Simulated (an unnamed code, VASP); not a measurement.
ScGaCl6: PBEsol and r²SCAN

The system is a crystal of composition ScGaCl6. A relaxation of cell and atoms at the r²SCAN+rVV10 level (8 atoms, 6×6×6 k mesh) needed 2.7 min in the unnamed code, on 4 threads of an Intel Xeon at 2.5 GHz (Skylake/Cascade Lake).

Starting cell: 8 atoms, space group R-3, edges of 6.544 Å, angles of 55.5°, 22.21 Å³ per atom. Relaxation of cell and atoms, computed with the unnamed code. Settings: plane waves to 500 eV with PAW; a 6×6×6 k mesh; no spin polarisation. r²SCAN+rVV10 took 2.7 min on 4 threads of an Intel Xeon at 2.5 GHz (Skylake/Cascade Lake). Result: relaxed volume 22.13 Å³/atom, gap 2.88 eV.

The cell is the same as at the start above. Single point with forces and stress, run with VASP 6.6.1. Settings: plane waves to 520 eV with PAW (Cl, Ga_d, Sc_sv); a 4×4×4 k mesh; no spin polarisation. PBEsol result: gap 2.40 eV, pressure 0.0 GPa, largest force 0.023 eV/Å.

A busy host probably lengthened the run of PBEsol.

The r²SCAN+rVV10 run was launched with:
    dft run input.yaml --threads 4 --pin off --max-ram 4608MiB --backend cpu --events-out ev --progress --plain --runs-dir out

Times are wall-clock times, each measured once on a shared host, where other jobs can slow it. The unnamed code was a development build of December 2026, and later builds may differ in speed. Gaps are read on the k mesh, which can miss the band edges. The results hold for the settings shown, and need not be converged.
